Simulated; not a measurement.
# The cost of calculations on Ga3BiSb2

The system is a crystal of composition Ga3BiSb2. A run at the HSE06 level (6 atoms, 6×6×2 k mesh) finished in 2.5 min, on 4 threads of an Arm Neoverse V1. Every run below took under five minutes.

Cell: 6 atoms, space group P3m1, edges of 4.392, 4.392 and 10.746 Å, angles of 90°, 90° and 120°, 29.92 Å³ per atom. Single points with forces and stress, run with an electronic-structure code. Settings: no spin polarisation.

| Method | Basis | k mesh | Gap (eV) | Pressure (GPa) | Largest force (eV/Å) | Wall time | Hardware | Notes |
| --- | --- | --- | --- | --- | --- | --- | --- | --- |
| PBE | PAW, 420 eV | 6×6×4 | none | 1.8 | 0.036 | 16 s | 2 threads, Arm Neoverse V1 | also bands on a path |
| PBEsol | PAW, 420 eV | 6×6×2 | none | −0.5 | 0.032 | 4.2 s | 4 threads, Arm Neoverse V1 |  |
| r²SCAN | PAW, 500 eV | 6×6×2 | none | 0.0 | 0.000 | 15 s | 2 threads, Arm Neoverse V1 |  |
| HSE06 | PAW, 420 eV | 6×6×2 | none | 0.1 | 0.019 | 2.5 min | 4 threads, Arm Neoverse V1 |  |

On like hardware and at like settings, HSE06 took about 35 times as long as PBEsol. No ratio to PBEsol is drawn for r²SCAN, since the runs differ in hardware and settings.

The HSE06 run was launched with `dft run input.yaml --threads 4 --pin off --max-ram 4608MiB --backend cpu --events-out ev --progress --plain --runs-dir out`.

Times are wall-clock times, each measured once on a host shared with other jobs, which makes it rough. The times of the program are those of a development build of December 2026. The results hold for the settings shown, and need not be converged.
